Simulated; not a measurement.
Timings for PO: PBE, CCSD(T) and more

PO has 2 atoms, and is taken here with a charge of +1 and with spin multiplicity 3, which need not be its ground state. A run at the CCSD(T)/def2-QZVPP level (127 basis functions) took 34 s, on 4 threads of an Arm Neoverse V2. Every run below took under a minute.

Neighbour distances: P–O 1.72 Å. Single points, run with an electronic-structure code.

Method   Basis                       Energy (hartree)  Correlation energy (hartree)  Wall time  Hardware                    Notes
BLYP     def2-QZVPP (127 functions)  −416.14601        –                             10 s       1 thread, Arm Neoverse V2   unrestricted
PBE      def2-QZVPP (127 functions)  −415.90304        –                             10 s       1 thread, Arm Neoverse V2   unrestricted
B97M-V   def2-QZVPP (127 functions)  −416.01438        –                             22 s       1 thread, Arm Neoverse V2   unrestricted
r²SCAN   def2-QZVPP (127 functions)  −416.07038        –                             15 s       1 thread, Arm Neoverse V2   unrestricted
HF       def2-QZVPP (127 functions)  −415.23131        –                             11 s       1 thread, Arm Neoverse V2   unrestricted
B3LYP    def2-QZVPP (127 functions)  −416.15225        –                             7.0 s      1 thread, Arm Neoverse V2   unrestricted
PBE0     def2-QZVPP (127 functions)  −415.92146        –                             7.0 s      1 thread, Arm Neoverse V2   unrestricted
ωB97M-V  def2-QZVPP (127 functions)  −416.09420        –                             26 s       1 thread, Arm Neoverse V2   unrestricted
B2PLYP   def2-QZVPP (127 functions)  −415.97293        –                             12 s       1 thread, Arm Neoverse V2   6 frozen orbitals; unrestricted
RPA@PBE  6-31G (22 functions)        −415.32270        −0.25586                      2.4 s      1 thread, Arm Neoverse V2   6 frozen orbitals; unrestricted
CCSD(T)  def2-QZVPP (127 functions)  −415.57082        −0.33951                      34 s       4 threads, Arm Neoverse V2  6 frozen orbitals; unrestricted
full CI  6-31G (22 functions)        −415.26188        –                             49 s       1 thread, Arm Neoverse V2   6 frozen orbitals; restricted open-shell

No ratio to PBE/def2-QZVPP is drawn for the higher levels, because of different hardware or settings or searches for a lower state.

The CCSD(T)/def2-QZVPP run was launched with:
    dft run in.yaml --threads 4 --pin off --events-out ev --progress --plain --max-ram 9574MiB

Times are wall-clock times, each measured once on a shared host, where other jobs can slow it. The times of the program are those of a development build of December 2026. Unless noted, its times include a search for a lower state from other starts. The results hold for the settings shown, and need not be converged.
